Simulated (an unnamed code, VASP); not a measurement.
# IF3: results and run times by method

The system is a crystal of composition IF3. A run at the r²SCAN level (4 atoms, 7×7×7 k mesh) finished in 6.9 min in VASP, with 1 MPI rank on an Intel Xeon Platinum 8481C (Sapphire Rapids).

Starting cell: 4 atoms, space group Pm-3m, edges of 4.344 Å, angles of 90°, 20.49 Å³ per atom. Relaxation of cell and atoms, run with the unnamed code. Settings: plane waves to 420 eV with PAW; a 4×4×4 k mesh; no spin polarisation; PBE. Result: relaxed volume 23.47 Å³/atom, no gap.

Another cell: 4 atoms, space group Pm-3m, edges of 4.581 Å, angles of 90°, 24.04 Å³ per atom. Single point with fields on a grid, run with VASP 6.6.1. Settings: plane waves to 660 eV with PAW (F, I); a 7×7×7 k mesh; no spin polarisation. r²SCAN took 6.9 min with 1 MPI rank on an Intel Xeon Platinum 8481C (Sapphire Rapids). Result: no gap, pressure −2.8 GPa.

The time of r²SCAN includes a first step with PBE, which took 1.7 min.

Each step of the r²SCAN run was launched with `mpirun -np 1 vasp_std > vasp.out`.

Times are wall-clock times, each measured once on a host shared with other jobs, which makes it rough. The results hold for the settings shown, and need not be converged.
